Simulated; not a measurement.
# Cs5Cu3I2Cl6: results and run times by method

The system is a periodic cell of composition Cs5Cu3I2Cl6. A run at the r²SCAN level (32 atoms, 4×4×2 k mesh) took 5.5 min, on 8 threads of an Intel Xeon Platinum 8488C (Sapphire Rapids).

Cell: 32 atoms, space group Cmcm, edges of 9.743, 9.743 and 14.308 Å, angles of 90°, 90° and 56.5°, 35.41 Å³ per atom. Single points, computed with an electronic-structure code. Settings: a 4×4×2 k mesh; no spin polarisation. Each run used 8 threads of an Intel Xeon Platinum 8488C (Sapphire Rapids).
- PBE (plane waves to 420 eV with PAW; started from an earlier run; also analysis of states): 69 s; gap 2.06 eV
- r²SCAN (plane waves to 500 eV with PAW; also forces, stress, bands on a path, DOS and populations): 5.5 min; gap 2.49 eV, pressure −0.8 GPa, largest force 0.070 eV/Å

No cost ratio is given, since the runs differ in settings.

The r²SCAN run was launched with `dft run input.yaml --threads 8 --pin off --max-ram 22528MiB --backend cpu --events-out ev --progress --plain --runs-dir out`.

Times are wall-clock times, each measured once on a shared host, where other jobs can slow it. The program was a development build of December 2026, and later builds may differ in speed. Gaps are read on the k mesh, which can miss the band edges. The results hold for the settings shown, and need not be converged.
